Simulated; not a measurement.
# How long does CCSD(T) take for C3H5IO?

C3H5IO (SMILES CC1(I)CO1) has 10 atoms, and is taken here as neutral and with spin multiplicity 1. A run at the CCSD(T)/def2-TZVPP level (244 basis functions) took 4.4 min, on 4 threads of an Arm Neoverse V1. Every run below took under five minutes.

Neighbour distances: C–I 2.15 Å, C–O 1.39 to 1.43 Å, C–C 1.46 to 1.49 Å, C–H 1.09 Å. Single points, computed with an electronic-structure code. Settings: core potential. Hardware for each run: 4 threads of an Arm Neoverse V1.

| Method | Basis | Energy (hartree) | Correlation energy (hartree) | HOMO–LUMO gap (eV) | Dipole (D) | Wall time | Notes |
| --- | --- | --- | --- | --- | --- | --- | --- |
| LDA | def2-TZVPP (244 functions) | −488.25369 | – | 4.29 | – | 1.4 s |  |
| revPBE-D4 | def2-TZVPP (244 functions) | −490.30708 | – | 4.37 | – | 2.1 s |  |
| B97M-V | def2-TZVPP (244 functions) | −490.26174 | – | 4.89 | – | 10 s |  |
| r²SCAN-D4 | def2-TZVPP (244 functions) | −490.30602 | – | 4.80 | 2.40 | 5.5 s | also forces |
| HSE06-D4 | def2-TZVPP (244 functions) | −490.08132 | – | 5.64 | – | 3.5 s |  |
| PBE0-D4 | def2-TZVPP (244 functions) | −490.09359 | – | 6.41 | – | 3.2 s |  |
| r²SCANh-D4 | def2-TZVPP (244 functions) | −490.28534 | – | 5.56 | – | 6.0 s |  |
| B2PLYP | def2-TZVPP (244 functions) | −489.96870 | – | – | – | 6.5 s | 8 frozen orbitals |
| MP2 | def2-QZVPP (460 functions) | −489.53429 | −1.46300 | – | – | 24 s | 8 frozen orbitals |
| RPA@PBE | def2-TZVPP (244 functions) | −489.80527 | −1.79808 | – | – | 7.0 s | 8 frozen orbitals |
| CCSD(T) | def2-TZVPP (244 functions) | −489.33813 | −1.27689 | – | – | 4.4 min | 8 frozen orbitals |

With matching settings and hardware, B2PLYP/def2-TZVPP took about 4.8 times as long as LDA/def2-TZVPP, RPA@PBE/def2-TZVPP about 5.2 times and CCSD(T)/def2-TZVPP about 200 times. No ratio to LDA/def2-TZVPP is drawn for r²SCAN-D4/def2-TZVPP or MP2/def2-QZVPP, since the runs differ in settings.

The CCSD(T)/def2-TZVPP run was launched with `dft run in.yaml --threads 4 --pin off --events-out ev --progress --plain --max-ram 10444MiB`.

Times are wall-clock times, each measured once on a shared host, where other jobs can slow it. The times of the program are those of a development build of December 2026. Unless noted, its times include a search for a lower state from other starts. Results belong to these settings; their convergence is not shown here.
